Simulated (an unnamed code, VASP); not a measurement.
# Timings for K2NaCl3: PBE and r²SCAN

The system is a crystal of composition K2NaCl3. A relaxation of cell and atoms at the r²SCAN+rVV10 level (6 atoms, 4×4×6 k mesh) finished in 64 min in VASP, with 1 MPI rank on an Intel Xeon.

Starting cell: 6 atoms, space group Immm, edges of 7.415, 7.415 and 4.235 Å, angles of 106.6°, 106.6° and 48.6°, 27.62 Å³ per atom. Relaxation of cell and atoms, computed with VASP 6.6.1. Settings: plane waves to 550 eV with PAW (Cl, K_sv, Na_pv); a 4×4×6 k mesh; no spin polarisation. r²SCAN+rVV10 took 64 min with 1 MPI rank on an Intel Xeon. Result: relaxed volume 27.38 Å³/atom, gap 5.68 eV.

The time of r²SCAN+rVV10 includes a first relaxation with PBE, which took 11 min.

Starting cell: 6 atoms, space group Immm, edges of 8.429 Å, angles of 151.5°, 146.8° and 44.4°, 26.06 Å³ per atom. Relaxation of cell and atoms, computed with the unnamed code. Settings: plane waves to 420 eV with PAW; a 6×6×6 k mesh; no spin polarisation; PBE. Result: relaxed volume 30.60 Å³/atom, gap 4.37 eV.

Each step of the r²SCAN+rVV10 run was launched with `mpirun -np 1 vasp_std > vasp.out`.

Each time is the wall time of a single run on a shared host, where other jobs can slow it. The unnamed code was a development build of December 2026. Gaps are read on the k mesh, which can miss the band edges. Results belong to these settings; their convergence is not shown here.
